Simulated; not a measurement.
How long does PBE0 take for AlPH5O2F?

AlPH5O2F has 10 atoms, and is taken here as neutral and with spin multiplicity 1. A geometry optimisation at the PBE0/def2-SVP level (103 basis functions) needed 67 s, on 2 threads of an Arm Neoverse V1. Every run below took under five minutes.

Neighbour distances at the start include: Al–P 2.30 Å, Al–O 1.70 Å, P–H 1.43 to 1.44 Å, F–H 0.93 Å. No bond of normal length joins AlPH4O2 and HF, which come within 1.71 Å. Geometry optimisation, computed with an electronic-structure code. Settings: def2-SVP (103 functions). PBE0 took 67 s on 2 threads of an Arm Neoverse V1. Result: energy −836.32835 hartree, dipole 2.53 D.

Neighbour distances at the start include: Al–P 2.30 Å, Al–O 1.69 Å, P–H 1.40 Å, F–H 0.92 Å. No bond of normal length joins AlPH4O2 and HF, which come within 2.62 Å. Geometry optimisation, computed with an electronic-structure code. Settings: 6-31G* (93 functions). HF took 22 s on 1 thread of an Arm Neoverse V2. Result: energy −834.81126 hartree, dipole 2.68 D.

The PBE0/def2-SVP run was launched with:
    dft run input.yaml --threads 2 --pin off --max-ram 3072MiB --backend cpu --events-out ev --progress --plain --runs-dir out

Times are wall-clock times, each measured once on a host shared with other jobs, which makes it rough. The program was a development build of December 2026, and later builds may differ in speed. Unless noted, its times include a search for a lower state from other starts. The results hold for the settings shown, and need not be converged.
